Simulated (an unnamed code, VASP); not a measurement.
# K3ScBr6 at 2 levels of theory: results, times and hardware

The system is a crystal of composition K3ScBr6. A relaxation of cell and atoms at the r²SCAN+rVV10 level (10 atoms, 4×4×4 k mesh) took 2.4 min in the unnamed code, on 4 threads of an Arm Neoverse V2.

Starting cell: 10 atoms, space group R3, edges of 8.001 Å, angles of 58.7°, 35.17 Å³ per atom. Relaxation of cell and atoms, computed with the unnamed code. Settings: plane waves to 500 eV with PAW; a 4×4×4 k mesh; no spin polarisation. r²SCAN+rVV10 took 2.4 min on 4 threads of an Arm Neoverse V2. Result: relaxed volume 34.71 Å³/atom, gap 3.88 eV.

The cell is the same as at the start above. Single point with forces, stress and fields on a grid, computed with VASP 6.6.1. Settings: plane waves to 500 eV with PAW (Br, K_sv, Sc_sv); a 4×4×4 k mesh; no spin polarisation; PBEsol with 1 MPI rank on an AMD EPYC (Zen 5). Result: gap 3.50 eV, pressure 0.1 GPa, largest force 0.015 eV/Å.

The r²SCAN+rVV10 run was launched with `dft run input.yaml --threads 4 --pin off --max-ram 4608MiB --backend cpu --events-out ev --progress --plain --runs-dir out`.

Times are wall-clock times, each measured once on a host shared with other jobs, which makes it rough. The unnamed code was a development build of December 2026, and later builds may differ in speed. Gaps are read on the k mesh, which can miss the band edges. The results hold for the settings shown, and need not be converged.
